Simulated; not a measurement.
C2H8Cl2HfN2: results and run times by method

C2H8Cl2HfN2 has 15 atoms, and is taken here as neutral and with spin multiplicity 1. A run at the CCSD(T)/def2-TZVPP level (376 basis functions) needed 16 s, on one NVIDIA H100 GPU and 2 threads of an AMD EPYC 7R13 (Zen 3). Every run below took under a minute.

Neighbour distances include: Hf–Cl 2.37 Å, Hf–N 2.01 Å, Hf–C 3.13 to 3.14 Å, C–N 1.45 Å. Single points, run with an electronic-structure code. Settings: core potential. Each one ran with one NVIDIA H100 GPU and 2 threads of an AMD EPYC 7R13 (Zen 3).

Method        Basis                       Energy (hartree)  Correlation energy (hartree)  HOMO–LUMO gap (eV)  Dipole (D)  Wall time  Notes
LDA           def2-TZVPP (376 functions)  −1154.55090       –                             3.65                –           2.7 s
BLYP-D4       def2-TZVPP (376 functions)  −1159.21340       –                             3.78                –           3.7 s
B97M-V        def2-TZVPP (376 functions)  −1159.05450       –                             4.35                –           4.6 s
r²SCAN-D4     def2-TZVPP (376 functions)  −1159.15637       –                             4.27                3.48        4.8 s      also forces
CAM-B3LYP-D4  def2-TZVPP (376 functions)  −1159.20057       –                             8.48                –           4.5 s
HSE06-D4      def2-TZVPP (376 functions)  −1158.73929       –                             5.20                –           3.8 s
PBE0-D4       def2-TZVPP (376 functions)  −1158.76719       –                             5.98                –           3.0 s
PBE-QIDH      def2-TZVPP (376 functions)  −1158.48738       –                             –                   –           3.7 s      14 frozen orbitals
MP2           def2-QZVPP (689 functions)  −1157.77502       −1.61770                      –                   –           6.5 s      14 frozen orbitals
RPA@PBE       def2-TZVPP (376 functions)  −1158.39098       −2.36130                      –                   –           4.8 s      14 frozen orbitals
CCSD(T)       def2-TZVPP (376 functions)  −1157.72424       −1.60188                      –                   –           16 s       14 frozen orbitals

No ratio to LDA/def2-TZVPP is drawn for the higher levels, because of different settings or a GPU on a shared host.

The CCSD(T)/def2-TZVPP run was launched with:
    dft run in.yaml --threads 2 --pin off --events-out ev --progress --plain --max-ram 22528MiB --backend cuda --devices 0, --max-vram 18GiB

Times are wall-clock times, each measured once on a host shared with other jobs, which makes it rough. Other jobs may have used the GPU too. The program was a development build of December 2026, and later builds may differ in speed. Unless noted, its times include a search for a lower state from other starts. Results belong to these settings; their convergence is not shown here.
